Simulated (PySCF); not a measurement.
# C5H14P: results and run times by method

C5H14P (SMILES CCC[PH2+]CC) has 20 atoms, and is taken here with a charge of +1 and with spin multiplicity 1. An NMR calculation at the ωB97X-D/pcSseg-1 level (179 basis functions) took 28 s in PySCF, on 1 thread of an Arm Neoverse V1. Every run below took under a minute.

Neighbour distances: C–P 1.81 Å, C–C 1.52 to 1.53 Å, P–H 1.37 to 1.38 Å, C–H 1.09 to 1.10 Å. NMR calculations, computed with PySCF 2.14.0 (with in-house routines). Settings: density fitting. Hardware for each run: 1 thread of an Arm Neoverse V1.

| Method | Basis | Mean C shielding (ppm) | Mean H shielding (ppm) | HOMO–LUMO gap (eV) | Wall time |
| --- | --- | --- | --- | --- | --- |
| PW91 | 3-21G (86 functions) | 186.9 | 30.61 | 7.69 | 11 s |
| ωB97X-D | pcSseg-1 (179 functions) | 169.5 | 29.43 | 13.23 | 28 s |

No cost ratio is given, since the runs differ in settings.

Each time is the wall time of a single run on a host shared with other jobs, which makes it rough. The results hold for the settings shown, and need not be converged.
